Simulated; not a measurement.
# Rb3SiF7: results and run times by method

The system is a periodic cell of composition Rb3SiF7. A run at the r²SCAN level (22 atoms, 3×3×4 k mesh) needed 66 s, on 1 thread of an Intel Xeon Platinum 8488C (Sapphire Rapids). Every run below took under five minutes.

Cell: 22 atoms, space group P4/mbm, edges of 7.893, 7.893 and 5.789 Å, angles of 90°, 16.39 Å³ per atom. Single points with forces, stress, populations and field gradients, computed with an electronic-structure code. Settings: a 3×3×4 k mesh; no spin polarisation. Each one ran with 1 thread of an Intel Xeon Platinum 8488C (Sapphire Rapids).

| Method | Basis | Gap (eV) | Pressure (GPa) | Largest force (eV/Å) | Wall time |
| --- | --- | --- | --- | --- | --- |
| PBE | PAW, 420 eV | 6.06 | 3.2 | 0.330 | 29 s |
| r²SCAN | PAW, 500 eV | 6.83 | −0.2 | 0.135 | 66 s |

No cost ratio is given, since the runs differ in settings.

The r²SCAN run was launched with `dft run input.yaml --threads 1 --pin off --max-ram 2560MiB --backend cpu --events-out ev --progress --plain --runs-dir out`.

Times are wall-clock times, each measured once on a shared host, where other jobs can slow it. The program was a development build of December 2026, and later builds may differ in speed. Gaps are read on the k mesh, which can miss the band edges. The results hold for the settings shown, and need not be converged.
